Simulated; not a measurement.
# What HF and r²SCAN cost for C2H6BeFSi

C2H6BeFSi has 11 atoms, and is taken here as neutral and with spin multiplicity 2. A run at the r²SCAN-D4/def2-SVP level (99 basis functions) needed 3.9 s, on 2 threads of an Arm Neoverse V1. Every run below took under ten seconds.

Neighbour distances include: Si–F 1.63 Å, Si–C 2.00 Å, Be–Si 2.16 Å, C–C 1.47 Å. Single points, run with an electronic-structure code. Settings: unrestricted. Hardware for each run: 2 threads of an Arm Neoverse V1.

| Method | Basis | Energy (hartree) | Wall time | Notes |
| --- | --- | --- | --- | --- |
| r²SCAN-D4 | def2-SVP (99 functions) | −483.47860 | 3.9 s | no search from other starts |
| HF | STO-3G (35 functions) | −476.29942 | 0.30 s |  |

No cost ratio is given, since the runs differ in settings.

The r²SCAN-D4/def2-SVP run was launched with `dft run input.yaml --threads 2 --pin off --max-ram 4350MiB --events-out events.jsonl --progress --plain --runs-dir runs`.

Each time is the wall time of a single run on a shared host, where other jobs can slow it. The program was a development build of December 2026, and later builds may differ in speed. Unless noted, its times include a search for a lower state from other starts. The results hold for the settings shown, and need not be converged.
